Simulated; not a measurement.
# C4H14OSn: results and run times by method

C4H14OSn has 20 atoms, and is taken here as neutral and with spin multiplicity 1. A run at the CCSD(T)/def2-TZVP level (280 basis functions) needed 2.0 min, on 8 threads of an AMD EPYC 9R45 (Zen 5). Every run below took under five minutes.

Neighbour distances: Sn–O 2.24 Å, Sn–C 2.14 to 2.58 Å, O–H 0.97 to 1.16 Å, C–H 1.10 to 1.11 Å. The geometry comes from a search for a transition state. Single points, run with an electronic-structure code. Settings: core potential. Each run used 8 threads of an AMD EPYC 9R45 (Zen 5).

| Method | Basis | Energy (hartree) | Dipole (D) | Wall time | Notes |
| --- | --- | --- | --- | --- | --- |
| LDA | def2-TZVPP | −447.98844 | 1.22 | 1.0 s | also forces |
| PBE-D4 | def2-TZVPP | −450.11681 | 1.20 | 1.3 s | also forces |
| B97M-V | def2-TZVPP | −450.40089 | 1.22 | 4.3 s | also forces |
| r²SCAN-D4 | def2-TZVPP | −450.36769 | 1.26 | 2.1 s | also forces |
| B3LYP-D4 | def2-TZVPP | −450.53275 | 1.30 | 2.8 s | also forces |
| PBE0-D4 | def2-TZVPP | −450.15322 | 1.29 | 2.8 s | also forces |
| ωB97M-V | def2-TZVPP | −450.23193 | 1.31 | 5.4 s | also forces |
| PBE-QIDH | def2-TZVPP | −449.91610 | – | 3.6 s |  |
| MP2 | def2-TZVPP | −449.19568 | – | 2.6 s |  |
| CCSD(T) | def2-TZVP (280 functions) | −449.25288 | – | 2.0 min |  |

At the same numerical settings on the same kind of machine, r²SCAN-D4/def2-TZVPP took about 1.6 times as long as PBE-D4/def2-TZVPP, and ωB97M-V/def2-TZVPP about 4.1 times. No ratio to PBE-D4/def2-TZVPP is drawn for PBE-QIDH/def2-TZVPP, MP2/def2-TZVPP or CCSD(T)/def2-TZVP, since the runs differ in settings.

The CCSD(T)/def2-TZVP run was launched with `dft run input.yaml --threads 8 --pin off --max-ram 18432MiB --backend cpu --events-out ev --progress --plain --runs-dir out`.

Each time is the wall time of a single run on a shared host, where other jobs can slow it. The program was a development build of December 2026, and later builds may differ in speed. Unless noted, its times include a search for a lower state from other starts. Results belong to these settings; their convergence is not shown here.
